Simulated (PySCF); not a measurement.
# The cost of calculations on C3H5BO2

C3H5BO2 (SMILES C#CB(O)OC) has 11 atoms, and is taken here as neutral and with spin multiplicity 1. An NMR calculation at the PBE0/pcSseg-1 level (127 basis functions) needed 29 s in PySCF, on 1 thread of an AMD EPYC. Every run below took under a minute.

Neighbour distances include: C–O 1.40 Å, B–O 1.35 to 1.36 Å, C–C 1.20 Å, B–C 1.54 Å. NMR calculations, computed with PySCF 2.14.0 (with in-house routines). Settings: density fitting.

| Method | Basis | Mean C shielding (ppm) | Mean H shielding (ppm) | HOMO–LUMO gap (eV) | Wall time | Hardware | Notes |
| --- | --- | --- | --- | --- | --- | --- | --- |
| PBE0 | pcSseg-1 (127 functions) | 106.4 | 28.05 | 7.88 | 29 s | 1 thread, AMD EPYC | also field gradients |
| ωB97X-D | aug-cc-pVDZ (183 functions) | 123.7 | 28.34 | 11.14 | 19 s | 1 thread, Intel Xeon Platinum 8488C (Sapphire Rapids) |  |

No cost ratio is given, since the runs differ in hardware and settings.

Each time is the wall time of a single run on a shared host, where other jobs can slow it. Results belong to these settings; their convergence is not shown here.
